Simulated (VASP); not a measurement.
# What PBE and r²SCAN cost for B

The system is a crystal of composition B. A run at the r²SCAN level (1 atom, 16×16×16 k mesh) needed 25 s in VASP, with 1 MPI rank on an Intel Xeon Platinum 8259CL (Cascade Lake). Every run below took under a minute.

Cell: 1 atom, space group Fm-3m, edges of 2.026 Å, angles of 60°, 5.88 Å³ per atom. Single points, run with VASP 6.6.1. Settings: a 16×16×16 k mesh; no spin polarisation. Hardware for each run: 1 MPI rank on an Intel Xeon Platinum 8259CL (Cascade Lake).

| Method | Basis | Gap (eV) | Pressure (GPa) | Wall time | Notes |
| --- | --- | --- | --- | --- | --- |
| PBE | PAW (B), 500 eV | none | 0.1 | 5.9 s | also fields on a grid |
| PBEsol | PAW (B), 500 eV | none | −2.5 | 5.8 s | also fields on a grid |
| r²SCAN | PAW (B), 550 eV | none | −3.5 | 25 s |  |

No ratio to PBE is drawn for r²SCAN, since the runs differ in settings. The time of r²SCAN includes a first step with PBE, which took 5.7 s.

Each step of the r²SCAN run was launched with `mpirun -np 1 vasp_std > vasp.out`.

Times are wall-clock times, each measured once on a host shared with other jobs, which makes it rough. The results hold for the settings shown, and need not be converged.
